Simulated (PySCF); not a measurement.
# Timings for C4H11B2ClO: PBE, B3LYP and more

C4H11B2ClO (SMILES BCBOC(C)CCl) has 19 atoms, and is taken here as neutral and with spin multiplicity 1. A run at the B3LYP-D3(BJ)/pcseg-1 level (171 basis functions) finished in 9.2 s in PySCF, on 1 thread of an Arm Neoverse V1. Every run below took under a minute.

Neighbour distances include: C–Cl 1.79 Å, C–O 1.41 Å, B–O 1.35 Å, C–C 1.52 Å. Single points, computed with PySCF 2.14.0 (with in-house routines). Settings: density fitting. Each run used 1 thread of an Arm Neoverse V1.

| Method | Basis | Energy (hartree) | HOMO–LUMO gap (eV) | Dipole (D) | Wall time | Notes |
| --- | --- | --- | --- | --- | --- | --- |
| PBE-D3(BJ) | def2-SV(P) (138 functions) | −743.25844 | 4.49 | 3.08 | 18 s | continuum solvent, ethanol |
| B3LYP-D3(BJ) | pcseg-1 (171 functions) | −744.19492 | 6.44 | 3.17 | 9.2 s | continuum solvent, acetonitrile |
| ωB97X-D3(BJ) | ma-def2-SVP (203 functions) | −744.02149 | 11.34 | 2.33 | 15 s |  |

No ratio to PBE-D3(BJ)/def2-SV(P) is drawn for B3LYP-D3(BJ)/pcseg-1 or ωB97X-D3(BJ)/ma-def2-SVP, since the runs differ in settings.

Times are wall-clock times, each measured once on a host shared with other jobs, which makes it rough. The results hold for the settings shown, and need not be converged.
